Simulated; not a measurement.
# How long does HSE06 take for Si11PN16?

The system is a supercell of composition Si11PN16 with a charge of +1 per cell. A run at the HSE06 level (28 atoms, 1×1×1 shifted k mesh) took 4.2 s, on 8 threads of an Intel Xeon 6975P-C (Granite Rapids), building on an earlier run. Every run below took under ten seconds.

Cell: 28 atoms, edges of 7.663, 7.663 and 5.852 Å, angles of 90°, 90° and 120°, 10.63 Å³ per atom. Single points with forces, computed with an electronic-structure code. Settings: a 1×1×1 shifted k mesh; no spin polarisation. Hardware for each run: 8 threads of an Intel Xeon 6975P-C (Granite Rapids).
- PBE (plane waves to 550 eV with PAW (an earlier set)): 0.94 s; gap 4.93 eV, largest force 0.004 eV/Å
- r²SCAN (plane waves to 500 eV with PAW (an earlier set)): 1.4 s; gap 5.53 eV, largest force 0.116 eV/Å
- HSE06 (plane waves to 420 eV with PAW (an earlier set); started from an earlier run; also populations and analysis of states): 4.2 s; gap 6.49 eV, largest force 0.206 eV/Å

No ratio to PBE is drawn for r²SCAN or HSE06, since the runs differ in settings.

The HSE06 run was launched with `dft run input.yaml --threads 8 --pin off --max-ram 18841MiB --backend cpu --events-out ev --progress --plain --runs-dir out`.

Each time is the wall time of a single run on a shared host, where other jobs can slow it. The program was a development build of December 2026, and later builds may differ in speed. Gaps lie between the cell's highest filled and lowest empty level on the k mesh. The 1×1×1 mesh is coarse, and a denser one would cost more. The results hold for the settings shown, and need not be converged.
